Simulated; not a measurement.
# What PBE and HSE06 cost for SrClF

The system is a crystal of composition SrClF. A run at the HSE06 level (6 atoms, 4×4×2 k mesh) needed 17 s, on 4 threads of an Arm Neoverse V1.

Cell: 6 atoms, space group P4/nmm, edges of 4.124, 4.124 and 6.982 Å, angles of 90°, 19.79 Å³ per atom. Single points with forces and stress, run with an electronic-structure code. Settings: no spin polarisation. Each one ran with 4 threads of an Arm Neoverse V1.
- PBE (plane waves to 420 eV with PAW; 6×6×4 mesh; also bands on a path): 2.3 s; gap 5.94 eV, pressure 1.7 GPa, largest force 0.105 eV/Å
- r²SCAN (plane waves to 500 eV with PAW; 4×4×4 mesh; also fields on a grid): 4.2 s; gap 6.51 eV, pressure 0.0 GPa, largest force 0.003 eV/Å
- HSE06 (plane waves to 420 eV with PAW; 4×4×2 mesh): 17 s; gap 7.36 eV, pressure 0.6 GPa, largest force 0.040 eV/Å

No ratio to PBE is drawn for r²SCAN or HSE06, since the runs differ in settings.

The HSE06 run was launched with `dft run input.yaml --threads 4 --pin off --max-ram 4608MiB --backend cpu --events-out ev --progress --plain --runs-dir out`.

Times are wall-clock times, each measured once on a shared host, where other jobs can slow it. The program was a development build of December 2026, and later builds may differ in speed. Gaps are read on the k mesh, which can miss the band edges. The results hold for the settings shown, and need not be converged.
